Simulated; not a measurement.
# The cost of calculations on C3CrO3

C3CrO3 has 7 atoms, and is taken here with a charge of +1 and with spin multiplicity 6, which need not be its ground state. A geometry optimisation at the PBE0/def2-TZVP level (231 basis functions) finished in 28 s, on 16 threads of an AMD EPYC 7R43 (Zen 3). Every run below took under a minute.

Neighbour distances at the start: Cr–C 2.20 to 2.25 Å, C–O 1.14 to 1.17 Å. Geometry optimisations, computed with an electronic-structure code. Settings: unrestricted.

| Method | Basis | Energy (hartree) | Wall time | Hardware |
| --- | --- | --- | --- | --- |
| PBE | def2-SVP (115 functions) | −1383.23308 | 15 s | 16 threads, Intel Xeon at 2.5 GHz (Skylake/Cascade Lake) |
| PBE0 | def2-TZVP (231 functions) | −1383.77669 | 28 s | 16 threads, AMD EPYC 7R43 (Zen 3) |

No cost ratio is given, since the runs differ in hardware and settings.

The PBE0/def2-TZVP run was launched with `dft run input.yaml --threads 16 --pin off --max-ram 49152MiB --backend cpu --events-out ev --progress --plain --runs-dir out`.

Times are wall-clock times, each measured once on a shared host, where other jobs can slow it. The program was a development build of December 2026, and later builds may differ in speed. Unless noted, its times include a search for a lower state from other starts. The results hold for the settings shown, and need not be converged.
